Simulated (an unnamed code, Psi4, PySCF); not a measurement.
# Timings for P2H2: PBE, CCSD(T) and more

P2H2 has 4 atoms, and is taken here as neutral and with spin multiplicity 1. A run at the CCSD(T)/def2-QZVPP level (200 basis functions) took 18 min in the unnamed code, on 1 thread of an Arm Neoverse V2.

Neighbour distances: P–P 2.16 Å, P–H 1.43 Å. Single points, computed with the unnamed code.

| Method | Basis | Energy (hartree) | Correlation energy (hartree) | Wall time | Hardware | Notes |
| --- | --- | --- | --- | --- | --- | --- |
| PBE | cc-pVTZ (96 functions) | −683.54244 | – | 9.0 s | 1 thread, AMD EPYC 7R13 (Zen 3) | unrestricted |
| revPBE | cc-pVTZ (96 functions) | −683.73600 | – | 9.0 s | 1 thread, AMD EPYC 7R13 (Zen 3) | unrestricted |
| r²SCAN | cc-pVTZ (96 functions) | −683.81122 | – | 20 s | 1 thread, AMD EPYC 7R13 (Zen 3) | unrestricted |
| HF | cc-pVTZ (96 functions) | −682.62791 | – | 2.4 s | 1 thread, AMD EPYC 7R13 (Zen 3) | unrestricted |
| B3LYP | cc-pVTZ (96 functions) | −683.90110 | – | 8.5 s | 1 thread, AMD EPYC 7R13 (Zen 3) | unrestricted |
| PBE0 | cc-pVTZ (96 functions) | −683.60280 | – | 7.0 s | 1 thread, AMD EPYC 7R13 (Zen 3) | unrestricted |
| ωB97M-V | cc-pVTZ (96 functions) | −683.80782 | – | 17 s | 1 thread, AMD EPYC 7R13 (Zen 3) | unrestricted |
| B2PLYP | cc-pVTZ (96 functions) | −683.61012 | – | 7.5 s | 1 thread, AMD EPYC 7R13 (Zen 3) | 10 frozen orbitals; unrestricted |
| RPA@PBE | cc-pVTZ (96 functions) | −683.10165 | −0.50352 | 12 s | 1 thread, AMD EPYC 7R13 (Zen 3) | 10 frozen orbitals; unrestricted |
| CCSD(T) | cc-pVTZ (96 functions) | −682.92421 | −0.38322 | 6.0 s | 1 thread, AMD EPYC 7R13 (Zen 3) | 10 frozen orbitals |
| CCSD(T) | def2-QZVPP (200 functions) | −682.95494 | −0.40323 | 18 min | 1 thread, Arm Neoverse V2 | 10 frozen orbitals |
| CCSDT | STO-3G (20 functions) | −675.00265 | −0.06920 | 1.4 s | 1 thread, Arm Neoverse V1 | 10 frozen orbitals; unrestricted |

No ratio to PBE/cc-pVTZ is drawn for the higher levels, because of different hardware or settings or searches for a lower state. ⟨S²⟩ of the unrestricted determinant reaches 1.04, against 0.00 for a pure spin state.

Another geometry was used too. Neighbour distances: P–P 2.02 Å, P–H 1.40 Å. Single points, run with PySCF 2.14.0. Settings: STO-3G (20 functions). Hardware for each run: 1 thread of an AMD EPYC 9R45 (Zen 5).

| Method | Energy (hartree) | Correlation energy (hartree) | HOMO–LUMO gap (eV) | Notes |
| --- | --- | --- | --- | --- |
| PBE | −675.78518 | – | 3.04 |  |
| r²SCAN | −676.09012 | – | 3.33 |  |
| PBE0 | −675.87567 | – | 5.10 |  |
| B2PLYP | −675.81923 | – | – | 10 frozen orbitals |
| MP2 | −675.02399 | −0.10376 | – | 10 frozen orbitals |
| CISD | −675.04068 | −0.12045 | – | 10 frozen orbitals |
| CCSD(T) | −675.05117 | −0.13093 | – | 10 frozen orbitals |
| CCSDTQ | −675.05217 | −0.13193 | – | 10 frozen orbitals |

No ratio to PBE is drawn for the higher levels, because of a very short run. CCSDTQ lies 1.00 millihartree below CCSD(T).

The geometry is the same as just above. Single points, computed with Psi4 1.11.

| Method | Basis | Energy (hartree) | Correlation energy (hartree) | HOMO–LUMO gap (eV) | Hardware | Notes |
| --- | --- | --- | --- | --- | --- | --- |
| BLYP | 6-311+G** (72 functions) | −683.89439 | – | 2.63 | 1 thread, Intel Xeon Platinum 8488C (Sapphire Rapids) |  |
| r²SCANh | def2-TZVPP (112 functions) | −683.84128 | – | 3.59 | 1 thread, Intel Xeon Platinum 8259CL (Cascade Lake) | density fitting; also forces |
| MP3 | cc-pVTZ (96 functions) | −682.97116 | −0.32957 | – | 1 thread, Intel Xeon 6975P-C (Granite Rapids) | 10 frozen orbitals |
| CCSD(T) | 6-31+G** (56 functions) | −685.30667 | −0.26961 | – | 1 thread, Intel Xeon Platinum 8488C (Sapphire Rapids) | 10 frozen orbitals; ZORA; Cartesian functions |

No ratio to BLYP/6-311+G** is drawn for r²SCANh/def2-TZVPP, MP3/cc-pVTZ or CCSD(T)/6-31+G**, since the runs differ in hardware or settings.

The geometry is the same as just above. Single points, run with the unnamed code. Settings: STO-3G (20 functions). Each run used 1 thread of an Arm Neoverse V2.

| Method | Energy (hartree) | Wall time | Notes |
| --- | --- | --- | --- |
| PBE | −675.78518 | 0.83 s |  |
| full CI | −675.05218 | 0.34 s | 10 frozen orbitals |

The CCSD(T)/def2-QZVPP run was launched with `dft run in.yaml --threads 1 --pin off --events-out ev --progress --plain --max-ram 2393MiB`.

Each time is the wall time of a single run on a shared host, where other jobs can slow it. The times of the unnamed code are those of a development build of December 2026. Unless noted, its times include a search for a lower state from other starts. The results hold for the settings shown, and need not be converged.
